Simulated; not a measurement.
The cost of calculations on TaSi16N24

The system is a supercell of composition TaSi16N24 with a charge of −2 per cell. A relaxation of the atoms at the HSE06 level (41 atoms, 1×1×1 shifted k mesh) needed 3.9 min, on 7 threads of an Arm Neoverse V2. Every run below took under five minutes.

Starting cell: 41 atoms, edges of 7.625, 7.625 and 8.731 Å, angles of 90°, 90° and 120°, 10.72 Å³ per atom. Relaxation of the atoms, run with an electronic-structure code. Further output: populations and analysis of states. Settings: plane waves to 420 eV with PAW; a 1×1×1 shifted k mesh; spin-polarised; symmetry off. HSE06 took 3.9 min on 7 threads of an Arm Neoverse V2. Result: gap 1.81 eV, net moment 1.00 μB.

Starting cell: 41 atoms, edges of 7.625, 7.625 and 8.731 Å, angles of 90°, 90° and 120°, 10.72 Å³ per atom. Its atoms' positions may differ from those above. Relaxation of the atoms, run with an electronic-structure code. Further output: populations. Settings: plane waves to 420 eV with PAW; a 1×1×1 shifted k mesh; spin-polarised; symmetry off. PBEsol took 47 s on 7 threads of an Arm Neoverse V2. Result: gap 0.25 eV, net moment 1.00 μB.

The HSE06 run was launched with:
    dft run in.yaml --threads 7 --pin off --max-ram 26600MiB --runs-dir r --events-out ev --progress --plain

Each time is the wall time of a single run on a host shared with other jobs, which makes it rough. The program was a development build of December 2026, and later builds may differ in speed. With spin, its times can include a search for a lower state. Gaps lie between the cell's highest filled and lowest empty level on the k mesh. The 1×1×1 mesh is coarse, and a denser one would cost more. The results hold for the settings shown, and need not be converged.
